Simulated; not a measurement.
# CH11GeNSi2 at 12 levels of theory: results, times and hardware

CH11GeNSi2 (SMILES C[N]([GeH3])[SiH2][SiH3]) has 16 atoms, and is taken here as neutral and with spin multiplicity 1. A run at the CCSD(T)/def2-SVP level (151 basis functions) took 33 s, on 4 threads of an Arm Neoverse V1.

Neighbour distances include: Ge–N 1.84 Å, Si–Si 2.34 Å, Si–N 1.72 Å, C–N 1.46 Å. Single points, run with an electronic-structure code. Hardware for each run: 4 threads of an Arm Neoverse V1.

| Method | Basis | Energy (hartree) | Correlation energy (hartree) | HOMO–LUMO gap (eV) | Dipole (D) | Wall time | Notes |
| --- | --- | --- | --- | --- | --- | --- | --- |
| LDA | def2-TZVPP (348 functions) | −2749.14290 | – | 4.32 | – | 2.7 s |  |
| revPBE-D4 | def2-TZVPP (348 functions) | −2755.24411 | – | 4.57 | – | 4.3 s |  |
| B97M-V | def2-TZVPP (348 functions) | −2754.98364 | – | 5.02 | – | 21 s |  |
| r²SCAN-D4 | def2-TZVPP (348 functions) | −2755.40355 | – | 5.01 | 1.20 | 11 s | also forces |
| HF | STO-3G (57 functions) | −2720.55279 | – | – | 0.56 | 0.50 s | also forces |
| HSE06-D4 | def2-TZVPP (348 functions) | −2754.88774 | – | 5.85 | – | 11 s |  |
| PBE0-D4 | def2-TZVPP (348 functions) | −2754.90774 | – | 6.62 | – | 8.5 s |  |
| r²SCAN0-D4 | def2-TZVPP (348 functions) | −2755.37005 | – | 6.95 | – | 16 s |  |
| PBE-QIDH | def2-TZVPP (348 functions) | −2754.38933 | – | – | – | 17 s | 21 frozen orbitals |
| MP2 | def2-TZVPP (348 functions) | −2752.93005 | −0.90964 | – | – | 12 s | 21 frozen orbitals |
| RPA@PBE | def2-TZVPP (348 functions) | −2753.52376 | −1.59056 | – | – | 12 s | 21 frozen orbitals |
| CCSD(T) | def2-SVP (151 functions) | −2752.29111 | −0.85116 | – | – | 33 s | 21 frozen orbitals |

On like hardware and at like settings, PBE-QIDH/def2-TZVPP took about 6.1 times as long as LDA/def2-TZVPP, MP2/def2-TZVPP about 4.2 times and RPA@PBE/def2-TZVPP about 4.4 times. No ratio to LDA/def2-TZVPP is drawn for r²SCAN-D4/def2-TZVPP or CCSD(T)/def2-SVP, since the runs differ in settings.

The CCSD(T)/def2-SVP run was launched with `dft run in.yaml --threads 4 --pin off --events-out ev --progress --plain --max-ram 11315MiB`.

Times are wall-clock times, each measured once on a host shared with other jobs, which makes it rough. The program was a development build of December 2026, and later builds may differ in speed. Unless noted, its times include a search for a lower state from other starts. Results belong to these settings; their convergence is not shown here.
